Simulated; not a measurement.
# The cost of calculations on C2H6FNOSi

C2H6FNOSi has 12 atoms, and is taken here with a charge of +1 and with spin multiplicity 2. A run at the r²SCANh/def2-TZVPD level (288 basis functions) finished in 51 s, on 4 threads of an Arm Neoverse V2. Every run below took under a minute.

Neighbour distances include: Si–N 1.73 Å, C–F 1.34 Å, C–O 1.32 to 1.43 Å, C–N 1.24 Å. Single points, computed with an electronic-structure code. Settings: unrestricted. Hardware for each run: 4 threads of an Arm Neoverse V2.
- B97 (6-31++G**, 148 functions; no search from other starts; also forces): 8.5 s; energy −598.62089 hartree
- r²SCANh (def2-TZVPD, 288 functions): 51 s; energy −598.71079 hartree

No ratio is drawn from the two times, since the runs differ in settings.

The r²SCANh/def2-TZVPD run was launched with `dft run in.yaml --threads 4 --pin off --events-out ev --progress --plain --max-ram 10444MiB`.

Each time is the wall time of a single run on a host shared with other jobs, which makes it rough. The program was a development build of December 2026, and later builds may differ in speed. Unless noted, its times include a search for a lower state from other starts. Results belong to these settings; their convergence is not shown here.
